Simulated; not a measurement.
# What PBE and B3LYP cost for GeSiH7O

GeSiH7O has 10 atoms, and is taken here as neutral and with spin multiplicity 2. A geometry optimisation at the B3LYP-D4/def2-SVP level (99 basis functions) finished in 11 s, on 4 threads of an Arm Neoverse N1.

Neighbour distances at the start: Si–O 1.67 Å, Ge–H 1.55 to 1.56 Å, Si–H 1.45 to 1.50 Å, O–H 0.96 Å. No bond of normal length joins SiH4O and GeH3, which come within 2.81 Å. Geometry optimisation, run with an electronic-structure code. Settings: def2-SVP (99 functions); unrestricted. B3LYP-D4 took 11 s on 4 threads of an Arm Neoverse N1. Result: energy −2445.55672 hartree, dipole 1.33 D.

Neighbour distances at the start: Si–O 1.68 Å, Ge–H 1.55 Å, Si–H 1.50 to 1.51 Å, O–H 0.97 Å. No bond of normal length joins SiH4O and GeH3, which come within 2.81 Å. Geometry optimisation, computed with an electronic-structure code. Settings: def2-SVP (99 functions); unrestricted. PBE took 83 s on 4 threads of an Arm Neoverse N1. Result: energy −2444.91021 hartree, dipole 1.16 D.

The B3LYP-D4 run was launched with `dft run input.yaml --threads 4 --pin off --max-ram 5120MiB --backend cpu --events-out ev --progress --plain --runs-dir out`.

Each time is the wall time of a single run on a host shared with other jobs, which makes it rough. The program was a development build of December 2026, and later builds may differ in speed. Unless noted, its times include a search for a lower state from other starts. The results hold for the settings shown, and need not be converged.
